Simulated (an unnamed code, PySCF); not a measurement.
# How long does PBE0 take for C4H9BF2O?

C4H9BF2O (SMILES COCC(C)B(F)F) has 17 atoms, and is taken here as neutral and with spin multiplicity 1. An NMR calculation at the PBE0/pcSseg-1 level (181 basis functions) finished in 23 s in PySCF, on 1 thread of an Arm Neoverse V1.

Neighbour distances include: C–O 1.40 to 1.41 Å, B–F 1.32 Å, C–C 1.53 to 1.54 Å, B–C 1.59 Å. Single points, computed with the unnamed code. Each run used 4 threads of an Arm Neoverse V1.
- r²SCAN-D4 (def2-SVP, 157 functions; no search from other starts): energy −457.13766 hartree
- HF (STO-3G, 49 functions): energy −449.29792 hartree

Another geometry was used too. Neighbour distances include: C–O 1.40 to 1.41 Å, B–F 1.31 to 1.32 Å, C–C 1.53 to 1.54 Å, B–C 1.59 Å. NMR calculation with field gradients, run with PySCF 2.14.0 (with in-house routines). Settings: pcSseg-1 (181 functions); density fitting. PBE0 took 23 s on 1 thread of an Arm Neoverse V1. Result: mean C shielding 141.2 ppm, mean H shielding 29.21 ppm, HOMO–LUMO gap 8.13 eV.

The r²SCAN-D4/def2-SVP run was launched with `dft run input.yaml --threads 4 --pin off --max-ram 7830MiB --events-out events.jsonl --progress --plain --runs-dir runs`.

Times are wall-clock times, each measured once on a host shared with other jobs, which makes it rough. The unnamed code was a development build of December 2026. The results hold for the settings shown, and need not be converged.
